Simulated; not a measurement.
# C2H6FGa at 11 levels of theory: results, times and hardware

C2H6FGa (SMILES C[CH](F)[GaH2]) has 10 atoms, and is taken here as neutral and with spin multiplicity 1. A run at the CCSD(T)/def2-TZVPP level (225 basis functions) took 2.0 min, on 4 threads of an Arm Neoverse V1. Every run below took under five minutes.

Neighbour distances include: Ga–C 2.01 Å, C–F 1.42 Å, C–C 1.50 Å, Ga–H 1.57 Å. Single points, run with an electronic-structure code. Hardware for each run: 4 threads of an Arm Neoverse V1.

| Method | Basis | Energy (hartree) | Correlation energy (hartree) | HOMO–LUMO gap (eV) | Dipole (D) | Wall time | Notes |
| --- | --- | --- | --- | --- | --- | --- | --- |
| LDA | def2-TZVPP (225 functions) | −2100.12816 | – | 3.49 | – | 1.0 s |  |
| BLYP-D4 | def2-TZVPP (225 functions) | −2104.58695 | – | 3.60 | – | 1.6 s |  |
| B97M-V | def2-TZVPP (225 functions) | −2104.15797 | – | 4.05 | – | 8.0 s |  |
| r²SCAN-D4 | def2-TZVPP (225 functions) | −2104.45709 | – | 4.18 | 1.78 | 4.2 s | also forces |
| HSE06-D4 | def2-TZVPP (225 functions) | −2104.10472 | – | 5.00 | – | 2.7 s |  |
| PBE0-D4 | def2-TZVPP (225 functions) | −2104.11495 | – | 5.77 | – | 2.5 s |  |
| r²SCAN0-D4 | def2-TZVPP (225 functions) | −2104.41019 | – | 6.10 | – | 4.3 s |  |
| PBE-QIDH | def2-TZVPP (225 functions) | −2103.74922 | – | – | – | 4.4 s | 12 frozen orbitals |
| MP2 | def2-QZVPP (440 functions) | −2103.12817 | −1.12522 | – | – | 18 s | 12 frozen orbitals |
| RPA@PBE | def2-TZVPP (225 functions) | −2103.23040 | −1.34078 | – | – | 4.1 s | 12 frozen orbitals |
| CCSD(T) | def2-TZVPP (225 functions) | −2102.84436 | −0.89008 | – | – | 2.0 min | 12 frozen orbitals |

With matching settings and hardware, PBE-QIDH/def2-TZVPP took about 4.4 times as long as LDA/def2-TZVPP, RPA@PBE/def2-TZVPP about 4.1 times and CCSD(T)/def2-TZVPP about 120 times. No ratio to LDA/def2-TZVPP is drawn for r²SCAN-D4/def2-TZVPP or MP2/def2-QZVPP, since the runs differ in settings.

The CCSD(T)/def2-TZVPP run was launched with `dft run in.yaml --threads 4 --pin off --events-out ev --progress --plain --max-ram 10444MiB`.

Each time is the wall time of a single run on a shared host, where other jobs can slow it. The program was a development build of December 2026, and later builds may differ in speed. Unless noted, its times include a search for a lower state from other starts. The results hold for the settings shown, and need not be converged.
